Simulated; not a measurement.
# Timings for C3H6OSi: LDA, CCSD(T) and more

C3H6OSi (SMILES C#COC[SiH3]) has 11 atoms, and is taken here as neutral and with spin multiplicity 1. A run at the CCSD(T)/def2-TZVPP level (250 basis functions) needed 2.1 min, on 4 threads of an Arm Neoverse V2. Every run below took under five minutes.

Neighbour distances include: Si–C 1.90 Å, C–O 1.29 to 1.45 Å, C–C 1.20 Å, Si–H 1.48 to 1.49 Å. Single points, computed with an electronic-structure code. Each one ran with 4 threads of an Arm Neoverse V2.

| Method | Basis | Energy (hartree) | Correlation energy (hartree) | HOMO–LUMO gap (eV) | Dipole (D) | Wall time | Notes |
| --- | --- | --- | --- | --- | --- | --- | --- |
| LDA | def2-TZVPP (250 functions) | −479.81058 | – | 5.19 | – | 1.2 s |  |
| revPBE-D4 | def2-TZVPP (250 functions) | −482.52167 | – | 5.28 | – | 2.0 s |  |
| B97M-V | def2-TZVPP (250 functions) | −482.51812 | – | 5.67 | – | 9.0 s |  |
| r²SCAN-D4 | def2-TZVPP (250 functions) | −482.47782 | – | 5.87 | 1.76 | 4.6 s | also forces |
| HSE06-D4 | def2-TZVPP (250 functions) | −482.25266 | – | 6.58 | – | 2.9 s |  |
| LC-ωPBE | def2-TZVPP (250 functions) | −482.39203 | – | 12.13 | – | 2.5 s |  |
| PBE0-D4 | def2-TZVPP (250 functions) | −482.27013 | – | 7.35 | – | 2.8 s |  |
| PBE-QIDH | def2-TZVPP (250 functions) | −482.14720 | – | – | – | 5.5 s | 9 frozen orbitals |
| MP2 | def2-QZVPP (478 functions) | −481.77767 | −0.88972 | – | – | 21 s | 9 frozen orbitals |
| RPA@PBE | def2-TZVPP (250 functions) | −482.18733 | −1.37657 | – | – | 5.0 s | 9 frozen orbitals |
| CCSD(T) | def2-TZVPP (250 functions) | −481.77907 | −0.90865 | – | – | 2.1 min | 9 frozen orbitals |

On like hardware and at like settings, PBE-QIDH/def2-TZVPP took about 4.6 times as long as LDA/def2-TZVPP, RPA@PBE/def2-TZVPP about 4.2 times and CCSD(T)/def2-TZVPP about 110 times. No ratio to LDA/def2-TZVPP is drawn for r²SCAN-D4/def2-TZVPP or MP2/def2-QZVPP, since the runs differ in settings.

Times are wall-clock times, each measured once on a host shared with other jobs, which makes it rough. The times of the program are those of a development build of December 2026. Unless noted, its times include a search for a lower state from other starts. Results belong to these settings; their convergence is not shown here.
